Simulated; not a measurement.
How long does r²SCAN take for CsO3I?

The system is a crystal of composition CsO3I. A run at the r²SCAN level (5 atoms, 6×6×6 k mesh) took 3.7 s, on 2 threads of an AMD EPYC 7R13 (Zen 3). Every run below took under ten seconds.

Cell: 5 atoms, space group Pm-3m, edges of 4.519 Å, angles of 90°, 18.45 Å³ per atom. Single points with forces, stress and bands on a path, run with an electronic-structure code. Settings: a 6×6×6 k mesh; no spin polarisation. Each one ran with 2 threads of an AMD EPYC 7R13 (Zen 3).

Method  Basis        Gap (eV)  Pressure (GPa)  Wall time
PBE     PAW, 420 eV  none      2.0             2.4 s
r²SCAN  PAW, 500 eV  none      0.0             3.7 s

No ratio is drawn from the two times, since the runs differ in settings.

Starting cell: 5 atoms, space group Pm-3m, edges of 4.577 Å, angles of 90°, 19.18 Å³ per atom. Relaxation of cell and atoms, run with an electronic-structure code. Further output: fields on a grid. Settings: plane waves to 500 eV with PAW; a 6×6×6 k mesh; no spin polarisation. r²SCAN took 8.5 s on 2 threads of an AMD EPYC 7R13 (Zen 3). Result: relaxed volume 18.45 Å³/atom, no gap.

The r²SCAN (single point) run was launched with:
    dft run input.yaml --threads 2 --pin off --max-ram 20275MiB --backend cpu --events-out ev --progress --plain --runs-dir out

Each time is the wall time of a single run on a host shared with other jobs, which makes it rough. The times of the program are those of a development build of December 2026. Results belong to these settings; their convergence is not shown here.
